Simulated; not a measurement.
# The cost of calculations on MgSiN2

The system is a crystal of composition MgSiN2. A run at the G₀W₀@PBE level (4 atoms, 6×6×6 k mesh) finished in 6.9 min, on 2 threads of an Arm Neoverse V2. Every run below took under ten minutes.

Cell: 4 atoms, space group R-3m, edges of 5.009 Å, angles of 32.1°, 7.88 Å³ per atom. Single points with forces, stress and bands on a path, run with an electronic-structure code. Settings: no spin polarisation. Each run used 4 threads of an Arm Neoverse N1.

| Method | Basis | k mesh | Gap (eV) | Pressure (GPa) | Largest force (eV/Å) | Wall time | Notes |
| --- | --- | --- | --- | --- | --- | --- | --- |
| PBE | PAW, 420 eV | 10×10×10 | 4.91 | 23.8 | 0.115 | 2.4 s |  |
| r²SCAN | PAW, 500 eV | 10×10×10 | 5.67 | 17.4 | 0.001 | 6.4 s | also fields on a grid |
| HSE06 | PAW, 420 eV | 8×8×8 | 6.38 | 15.2 | 0.111 | 2.2 min |  |

No ratio to PBE is drawn for r²SCAN or HSE06, since the runs differ in settings.

Another cell: 4 atoms, space group R-3m, edges of 5.114 Å, angles of 32.1°, 8.39 Å³ per atom. Single points, run with an electronic-structure code. Settings: plane waves to 420 eV with PAW; a 6×6×6 k mesh; no spin polarisation. Each one ran with 2 threads of an Arm Neoverse V2.

| Method | Gap (eV) | Wall time | Notes |
| --- | --- | --- | --- |
| G₀W₀@HSE06 | 6.53 | 4.1 min | 126 empty bands; screening to 140 eV; contour deformation |
| G₀W₀@LDA | 5.94 | 2.7 min | 126 empty bands; screening to 140 eV; contour deformation |
| G₀W₀@PBE | 6.06 | 6.9 min | 231 empty bands; screening to 210 eV; contour deformation |

The 6.53 eV of G₀W₀@HSE06 is a quasiparticle gap; its starting point has 5.83 eV.

The G₀W₀@PBE run was launched with `dft run input.yaml --threads 2 --pin off --max-ram 3686MiB --backend cpu --events-out ev --progress --plain --runs-dir out`.

Each time is the wall time of a single run on a host shared with other jobs, which makes it rough. The program was a development build of December 2026, and later builds may differ in speed. Gaps are read on the k mesh, which can miss the band edges. The results hold for the settings shown, and need not be converged.
